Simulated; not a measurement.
# The cost of calculations on SrGaGe

The system is a crystal of composition SrGaGe. A relaxation of cell and atoms at the r²SCAN level (12 atoms, 12×12×2 k mesh) needed 6.9 min, on 1 thread of an Intel Xeon Platinum 8259CL (Cascade Lake). Every run below took under ten minutes.

Starting cell: 12 atoms, space group P6_3/mmc, edges of 4.254, 4.254 and 19.042 Å, angles of 90°, 90° and 120°, 24.87 Å³ per atom. Relaxations of cell and atoms, run with an electronic-structure code. Settings: a 12×12×2 k mesh; no spin polarisation.

| Method | Basis | Relaxed volume (Å³/atom) | Gap (eV) | Wall time | Hardware |
| --- | --- | --- | --- | --- | --- |
| PBE | PAW, 420 eV | 25.54 | none | 6.6 min | 1 thread, Arm Neoverse V2 |
| r²SCAN | PAW, 500 eV | 24.90 | none | 6.9 min | 1 thread, Intel Xeon Platinum 8259CL (Cascade Lake) |

No cost ratio is given, since the runs differ in hardware and settings.

The r²SCAN run was launched with `dft run input.yaml --threads 1 --pin off --max-ram 3072MiB --backend cpu --events-out ev --progress --plain --runs-dir out`.

Each time is the wall time of a single run on a host shared with other jobs, which makes it rough. The times of the program are those of a development build of December 2026. The results hold for the settings shown, and need not be converged.
